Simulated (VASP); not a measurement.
The cost of calculations on Cr3SbS4

The system is a crystal of composition Cr3SbS4. A run at the r²SCAN+U level (8 atoms, 6×6×6 k mesh) finished in 19 min in VASP, with 1 MPI rank on an Intel Xeon Platinum 8259CL (Cascade Lake).

Cell: 8 atoms, space group I-42m, edges of 5.383, 5.383 and 6.586 Å, angles of 65.9°, 65.9° and 90°, 19.47 Å³ per atom. Single point with forces, stress and populations, computed with VASP 6.6.1. Settings: plane waves to 520 eV with PAW (Cr_pv, S, Sb); a 4×4×4 shifted k mesh; spin-polarised. PBE took 2.5 min with 1 MPI rank on an Intel Xeon 6975P-C (Granite Rapids). Result: no gap, pressure 10.0 GPa, largest force 1.634 eV/Å, net moment 3.64 μB.

The forces show that the atoms are well away from equilibrium.

Another cell: 8 atoms, space group I-42m, edges of 5.312, 5.312 and 6.498 Å, angles of 65.9°, 65.9° and 90°, 18.70 Å³ per atom. Single point with forces, stress and fields on a grid, run with VASP 6.6.1. Settings: plane waves to 550 eV with PAW (Cr_pv, S, Sb); a 6×6×6 k mesh; no spin polarisation. r²SCAN+U (U = 5.54 eV on Cr) took 19 min with 1 MPI rank on an Intel Xeon Platinum 8259CL (Cascade Lake). Result: no gap, pressure 18.3 GPa, largest force 1.893 eV/Å.

The forces show that the atoms are well away from equilibrium. The time of r²SCAN+U includes a first step with PBE, which took 4.1 min.

Each step of the r²SCAN+U run was launched with:
    mpirun -np 1 vasp_std > vasp.out

Each time is the wall time of a single run on a host shared with other jobs, which makes it rough. The results hold for the settings shown, and need not be converged.
